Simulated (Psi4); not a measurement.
# BPH4Cl at 3 levels of theory: results, times and hardware

BPH4Cl has 7 atoms, and is taken here as neutral and with spin multiplicity 2. A run at the HSE06/aug-cc-pVDZ level (113 basis functions) took 3.2 min in Psi4, on 1 thread of an AMD EPYC 7R43 (Zen 3).

Neighbour distances: B–Cl 1.86 Å, B–P 1.98 Å, P–H 1.38 Å, B–H 1.20 Å. Single points, run with Psi4 1.11. Settings: unrestricted. Hardware for each run: 1 thread of an AMD EPYC 7R43 (Zen 3).
- HF (3-21G, 43 functions; also forces): 3.6 s; energy −823.09233 hartree, dipole 6.20 D
- B3LYP (6-31G*, 61 functions; Cartesian functions; also forces): 43 s; energy −828.76439 hartree, dipole 3.34 D
- HSE06 (aug-cc-pVDZ, 113 functions): 3.2 min; energy −828.48871 hartree, dipole 3.41 D

No ratio to HF/3-21G is drawn for B3LYP/6-31G* or HSE06/aug-cc-pVDZ, since the runs differ in settings.

The HSE06/aug-cc-pVDZ run was launched with `psi4 -i job.in -o job.out -n 1`.

Times are wall-clock times, each measured once on a host shared with other jobs, which makes it rough. Results belong to these settings; their convergence is not shown here.
